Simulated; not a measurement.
What PBE and HSE06 cost for Zr31AsO63

The system is a supercell of composition Zr31AsO63 with a charge of −1 per cell. A run at the HSE06 level (95 atoms, 1×1×1 k mesh) needed 2.3 min, on 8 threads of an Intel Xeon Platinum 8259CL (Cascade Lake), building on an earlier run. Every run below took under five minutes.

Cell: 95 atoms, edges of 10.241, 10.241 and 10.568 Å, angles of 90°, 11.67 Å³ per atom. Single points with forces, computed with an electronic-structure code. Settings: no spin polarisation. Hardware for each run: 8 threads of an Intel Xeon Platinum 8259CL (Cascade Lake).

Method  Basis                         k mesh         Gap (eV)  Largest force (eV/Å)  Wall time  Notes
PBE     PAW (an earlier set), 420 eV  2×2×2 shifted  1.86      0.056                 62 s       started from an earlier run; also populations and analysis of states
r²SCAN  PAW (an earlier set), 500 eV  1×1×1          2.20      0.580                 17 s
HSE06   PAW (an earlier set), 420 eV  1×1×1          2.92      0.697                 2.3 min    started from an earlier run; also populations and analysis of states

No ratio to PBE is drawn for r²SCAN or HSE06, since the runs differ in settings.

The HSE06 run was launched with:
    dft run input.yaml --threads 8 --pin off --max-ram 19783MiB --backend cpu --events-out ev --progress --plain --runs-dir out

Times are wall-clock times, each measured once on a shared host, where other jobs can slow it. The program was a development build of December 2026, and later builds may differ in speed. Gaps lie between the cell's highest filled and lowest empty level on the k mesh. The results hold for the settings shown, and need not be converged.
